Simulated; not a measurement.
# The cost of calculations on C3H7KO

C3H7KO (SMILES CC(C)[O][K]) has 12 atoms, and is taken here as neutral and with spin multiplicity 1. A run at the CCSD(T)/def2-SVP level (115 basis functions) finished in 19 s, on 2 threads of an Arm Neoverse V2. Every run below took under a minute.

Neighbour distances: K–O 2.24 Å, C–O 1.37 Å, C–C 1.54 Å, C–H 1.10 to 1.12 Å. Single points, run with an electronic-structure code. Each one ran with 2 threads of an Arm Neoverse V2.
- PBE0 (def2-TZVPD, 250 functions; also forces): 11 s; energy −793.37697 hartree, HOMO–LUMO gap 3.66 eV, dipole 8.99 D
- MP2 (def2-TZVPP, 255 functions; 9 frozen orbitals): 7.2 s; energy −792.72526 hartree, correlation energy −0.94468 hartree
- CCSD(T) (def2-SVP, 115 functions; 9 frozen orbitals): 19 s; energy −792.23273 hartree, correlation energy −0.74671 hartree

No ratio to PBE0/def2-TZVPD is drawn for MP2/def2-TZVPP or CCSD(T)/def2-SVP, since the runs differ in settings.

The CCSD(T)/def2-SVP run was launched with `dft run input.yaml --threads 2 --pin off --max-ram 4350MiB --events-out events.jsonl --progress --plain --runs-dir runs`.

Times are wall-clock times, each measured once on a shared host, where other jobs can slow it. The program was a development build of December 2026, and later builds may differ in speed. Unless noted, its times include a search for a lower state from other starts. The results hold for the settings shown, and need not be converged.
